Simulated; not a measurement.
# The cost of calculations on C3H6S2

C3H6S2 (SMILES CCC(=S)S) has 11 atoms, and is taken here as neutral and with spin multiplicity 3, which need not be its ground state. A run at the ωB97/ANO-RCC-VTZP level (242 basis functions) finished in 49 s, on 4 threads of an Arm Neoverse V2. Every run below took under a minute.

Neighbour distances: C–S 1.62 to 1.74 Å, C–C 1.51 Å, S–H 1.34 Å, C–H 1.09 to 1.10 Å. Single points with forces, run with an electronic-structure code. Each run used 4 threads of an Arm Neoverse V2.
- PBEsol (def2-mTZVP, 119 functions; unrestricted; density fitting): 5.0 s; energy −911.96312 hartree, dipole 0.41 D
- ωB97 (ANO-RCC-VTZP, 242 functions; restricted open-shell): 49 s; energy −916.50023 hartree, dipole 0.71 D

No ratio is drawn from the two times, since the runs differ in settings.

The ωB97/ANO-RCC-VTZP run was launched with `dft run in.yaml --threads 4 --pin off --events-out ev --progress --plain --max-ram 10444MiB`.

Times are wall-clock times, each measured once on a host shared with other jobs, which makes it rough. The times of the program are those of a development build of December 2026. Unless noted, its times include a search for a lower state from other starts. The results hold for the settings shown, and need not be converged.
